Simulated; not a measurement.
# What PBE and CCSD(T) cost for BAsH3F

BAsH3F has 6 atoms, and is taken here with a charge of +1 and with spin multiplicity 2. A run at the CCSD(T)/def2-TZVPP level (152 basis functions) finished in 2.0 min, on 2 threads of an Arm Neoverse V2. Every run below took under five minutes.

Neighbour distances: B–As 2.03 Å, B–F 1.32 Å, As–H 1.52 Å, B–H 1.20 Å. Single points, run with an electronic-structure code. Settings: unrestricted. Each one ran with 2 threads of an Arm Neoverse V2.

| Method | Basis | Energy (hartree) | Correlation energy (hartree) | Wall time | Notes |
| --- | --- | --- | --- | --- | --- |
| PBE-D4 | def2-TZVPP (152 functions) | −2361.63013 | – | 2.6 s |  |
| r²SCAN-D4 | def2-TZVPP (152 functions) | −2362.03531 | – | 6.5 s |  |
| B3LYP-D4 | def2-TZVPP (152 functions) | −2362.15530 | – | 3.1 s |  |
| PBE0-D4 | def2-TZVPP (152 functions) | −2361.69731 | – | 3.1 s |  |
| ωB97M-V | def2-TZVPP (152 functions) | −2361.92836 | – | 12 s |  |
| B2PLYP | def2-TZVPP (152 functions) | −2361.64709 | – | 6.5 s | 11 frozen orbitals |
| MP2 | def2-QZVPP (293 functions) | −2360.78306 | −0.89700 | 15 s | 11 frozen orbitals |
| CCSD(T) | def2-TZVPP (152 functions) | −2360.46589 | −0.63088 | 2.0 min | 11 frozen orbitals |

No ratio to PBE-D4/def2-TZVPP is drawn for the higher levels, because of different settings or searches for a lower state.

The CCSD(T)/def2-TZVPP run was launched with `dft run in.yaml --threads 2 --pin off --events-out ev --progress --plain --max-ram 4352MiB`.

Times are wall-clock times, each measured once on a host shared with other jobs, which makes it rough. The times of the program are those of a development build of December 2026. Unless noted, its times include a search for a lower state from other starts. Results belong to these settings; their convergence is not shown here.
